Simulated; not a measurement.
CH4BO: results and run times by method

CH4BO has 7 atoms, and is taken here with a charge of −1 and with spin multiplicity 1. A run at the CCSD(T)/def2-TZVPPD level (182 basis functions) took 38 s, on 2 threads of an Arm Neoverse V2. Every run below took under a minute.

Neighbour distances include: C–O 1.46 Å, B–C 1.58 Å, O–H 0.96 Å, C–H 1.10 Å. Single points, computed with an electronic-structure code. Settings: def2-TZVPPD (182 functions). Hardware for each run: 2 threads of an Arm Neoverse V2.

Method     Energy (hartree)  Correlation energy (hartree)  HOMO–LUMO gap (eV)  Wall time  Notes
PBE-D4     −140.37344        –                             –                   1.8 s
r²SCAN-D4  −140.46335        –                             –                   3.5 s
B3LYP-D4   −140.56614        –                             –                   2.4 s
PBE0-D4    −140.37983        –                             2.82                2.0 s
ωB97M-V    −140.48491        –                             –                   7.5 s
CCSD(T)    −140.26185        −0.58694                      –                   38 s       3 frozen orbitals

At the same numerical settings on the same kind of machine, r²SCAN-D4 took about 2.0 times as long as PBE-D4, ωB97M-V about 4.3 times and CCSD(T) about 22 times. The highest filled level lies above zero in at least one run, where the extra charge is then held only by the finite basis.

The CCSD(T) run was launched with:
    dft run in.yaml --threads 2 --pin off --events-out ev --progress --plain --max-ram 4352MiB

Times are wall-clock times, each measured once on a host shared with other jobs, which makes it rough. The program was a development build of December 2026, and later builds may differ in speed. Unless noted, its times include a search for a lower state from other starts. The results hold for the settings shown, and need not be converged.
